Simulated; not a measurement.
# How long does MP2 take for TmH12O6?

TmH12O6 has 19 atoms, and is taken here with a charge of +3 and with spin multiplicity 3, which need not be its ground state. A run at the MP2/def2-SVP level (225 basis functions) needed 2.5 min, on 4 threads of an Arm Neoverse N1, building on an earlier run.

Neighbour distances: Tm–O 2.27 Å, O–H 0.98 Å. Single points, run with an electronic-structure code. Settings: unrestricted; no search from other starts; core potential.
- PBE-D4 (def2-TZVP, 354 functions; started from an earlier run): 82 s on 4 threads of an Arm Neoverse N1; energy −1543.38169 hartree
- r²SCAN-D4 (def2-TZVP, 354 functions; started from an earlier run): 3.8 min on 4 threads of an Arm Neoverse N1; energy −1543.01054 hartree
- HF (def2-TZVP, 354 functions; started from an earlier run; also forces): 13 min on 4 threads of an Arm Neoverse V2; energy −1538.12248 hartree
- B3LYP-D4 (def2-TZVP, 354 functions; started from an earlier run): 11 min on 4 threads of an Arm Neoverse N1; energy −1543.73038 hartree
- PBE0-D4 (def2-TZVP, 354 functions; also forces): 10 min on 4 threads of an Arm Neoverse N1; energy −1543.09693 hartree
- MP2 (def2-SVP, 225 functions; 10 frozen orbitals; started from an earlier run): 2.5 min on 4 threads of an Arm Neoverse N1; energy −1539.87150 hartree, correlation energy −2.32484 hartree

No ratio to PBE-D4/def2-TZVP is drawn for the higher levels, because of different settings or a start from an earlier run.

The MP2/def2-SVP run was launched with `dft run in.yaml --threads 4 --pin off --events-out ev --progress --plain --max-ram 6963MiB`.

Each time is the wall time of a single run on a host shared with other jobs, which makes it rough. The program was a development build of December 2026, and later builds may differ in speed. The results hold for the settings shown, and need not be converged.
